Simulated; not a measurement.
# Timings for C34H24F6: PBE and PBE0

C34H24F6 (SMILES FC(F)(F)C=Cc1ccc(C=Cc2ccc(C=Cc3ccc(C=Cc4ccc(C(F)(F)F)cc4)cc3)cc2)cc1) has 64 atoms, and is taken here as neutral and with spin multiplicity 3, which need not be its ground state. A run at the PBE0-D4/def2-SVP level (680 basis functions) needed 15 s, on one NVIDIA H100 GPU and 2 threads of an AMD EPYC 7R13 (Zen 3).

Neighbour distances: C–F 1.35 to 1.36 Å, C–C 1.35 to 1.51 Å, C–H 1.10 Å. Single points, computed with an electronic-structure code. Settings: def2-SVP (680 functions); unrestricted; no search from other starts; density fitting. Hardware for each run: one NVIDIA H100 GPU and 2 threads of an AMD EPYC 7R13 (Zen 3).
- PBE-D4 (started from an earlier run): 11 s; energy −1905.55158 hartree
- PBE0-D4: 15 s; energy −1905.63855 hartree

No ratio is drawn from the two times, since the runs differ in settings.

The PBE0-D4 run was launched with `dft run in.yaml --threads 2 --pin off --events-out ev --progress --plain --max-ram 32768MiB --backend cuda --devices 0, --max-vram 18GiB`.

Each time is the wall time of a single run on a shared host, where other jobs can slow it. Other jobs may have used the GPU too. The program was a development build of December 2026, and later builds may differ in speed. Results belong to these settings; their convergence is not shown here.
